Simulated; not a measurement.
Timings for HClF: CAM-B3LYP and CCSD(T)

HClF has 3 atoms, and is taken here with a charge of −1 and with spin multiplicity 1. A run at the CCSD(T)/def2-TZVPD level (89 basis functions) needed 8.1 s, on 1 thread of an AMD EPYC 9R45 (Zen 5). Every run below took under ten seconds.

Neighbour distances: Cl–F 1.53 Å. No bond of normal length joins ClF and H, which come within 3.21 Å. Single point with forces, run with an electronic-structure code. Settings: def2-TZVPD (89 functions). CCSD(T) took 8.1 s on 1 thread of an AMD EPYC 9R45 (Zen 5). Result: energy −559.88472 hartree, correlation energy −0.50932 hartree.

Another geometry was used too. Neighbour distances: Cl–F 1.30 Å. No bond of normal length joins H and ClF, which come within 3.06 Å. Single point with forces, run with an electronic-structure code. Settings: aug-cc-pVTZ (119 functions). CAM-B3LYP-D4 took 2.7 s on 1 thread of an Intel Xeon Platinum 8259CL (Cascade Lake). Result: energy −560.42867 hartree.

The CCSD(T)/def2-TZVPD run was launched with:
    dft run input.yaml --threads 1 --pin off --max-ram 2560MiB --backend cpu --events-out ev --progress --plain --runs-dir out

Times are wall-clock times, each measured once on a host shared with other jobs, which makes it rough. The times of the program are those of a development build of December 2026. Unless noted, its times include a search for a lower state from other starts. Results belong to these settings; their convergence is not shown here.
